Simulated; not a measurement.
# SnBr2: results and run times by method

SnBr2 has 3 atoms, and is taken here as neutral and with spin multiplicity 1. A run at the PBE0-D4/def2-TZVP level (146 basis functions) finished in 1.9 s, on 4 threads of an Arm Neoverse V2, building on an earlier run. Every run below took under ten seconds.

Neighbour distances: Sn–Br 2.62 Å, Br–Br 2.99 Å. Single points, run with an electronic-structure code. Settings: def2-TZVP (146 functions); no search from other starts; core potential; started from an earlier run. Each run used 4 threads of an Arm Neoverse V2.

| Method | Energy (hartree) | HOMO–LUMO gap (eV) | Wall time |
| --- | --- | --- | --- |
| PBE-D4 | −5361.93604 | 1.22 | 1.0 s |
| r²SCAN-D4 | −5362.75183 | 1.49 | 2.4 s |
| PBE0-D4 | −5362.11513 | 2.97 | 1.9 s |

No ratio to PBE-D4 is drawn for r²SCAN-D4 or PBE0-D4, because of a start from an earlier run.

The PBE0-D4 run was launched with `dft run in.yaml --threads 4 --pin off --events-out ev --progress --plain --max-ram 3916MiB`.

Times are wall-clock times, each measured once on a host shared with other jobs, which makes it rough. The times of the program are those of a development build of December 2026. The results hold for the settings shown, and need not be converged.
